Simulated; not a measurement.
# CH5AlCaO at 2 levels of theory: results, times and hardware

CH5AlCaO has 9 atoms, and is taken here as neutral and with spin multiplicity 1. A run at the r²SCAN-D4/def2-SVP level (95 basis functions) took 1.8 s, on 2 threads of an Arm Neoverse V2. Every run below took under ten seconds.

Neighbour distances include: Ca–Al 2.66 Å, Al–O 1.68 Å, C–O 1.39 Å, Al–H 1.62 Å. Single points, run with an electronic-structure code. Hardware for each run: 2 threads of an Arm Neoverse V2.
- r²SCAN-D4 (def2-SVP, 95 functions; no search from other starts): 1.8 s; energy −1035.93354 hartree
- HF (STO-3G, 37 functions): 0.14 s; energy −1023.09600 hartree

No ratio is drawn from the two times, since the runs differ in settings.

The r²SCAN-D4/def2-SVP run was launched with `dft run input.yaml --threads 2 --pin off --max-ram 4350MiB --events-out events.jsonl --progress --plain --runs-dir runs`.

Times are wall-clock times, each measured once on a host shared with other jobs, which makes it rough. The times of the program are those of a development build of December 2026. Unless noted, its times include a search for a lower state from other starts. Results belong to these settings; their convergence is not shown here.
